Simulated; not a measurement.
How long does r²SCAN take for MgSi128?

The system is a supercell of composition MgSi128 with a charge of +3 per cell. A run at the r²SCAN level (129 atoms, 1×1×1 shifted k mesh) finished in 33 s, on one NVIDIA GB300 GPU and 8 threads of an Arm Neoverse V2. Every run below took under a minute.

Cell: 129 atoms, edges of 15.366 Å, angles of 60°, 19.89 Å³ per atom. Single point with forces, populations and analysis of states, run with an electronic-structure code. Settings: plane waves to 500 eV with PAW; a 1×1×1 shifted k mesh; spin-polarised; symmetry off. r²SCAN took 33 s on one NVIDIA GB300 GPU and 8 threads of an Arm Neoverse V2. Result: gap 0.02 eV, largest force 0.070 eV/Å, net moment 0.46 μB.

Starting cell: 129 atoms, edges of 15.366 Å, angles of 60°, 19.89 Å³ per atom. Its atoms' positions may differ from those above. Relaxation of the atoms, run with an electronic-structure code. Further output: populations. Settings: plane waves to 420 eV with PAW; a 1×1×1 shifted k mesh; spin-polarised; symmetry off. PBEsol took 21 s on one NVIDIA GB300 GPU and 8 threads of an Arm Neoverse V2. Result: no gap.

The r²SCAN run was launched with:
    dft run in.yaml --threads 8 --pin off --max-ram 118750MiB --runs-dir r --events-out ev --progress --plain --backend cuda --devices 0,

Times are wall-clock times, each measured once on a shared host, where other jobs can slow it. Other jobs may have used the GPU too. The times of the program are those of a development build of December 2026. With spin, its times can include a search for a lower state. Gaps lie between the cell's highest filled and lowest empty level on the k mesh. The 1×1×1 mesh is coarse, and a denser one would cost more. Some runs may not have reached the lowest state. Results belong to these settings; their convergence is not shown here.
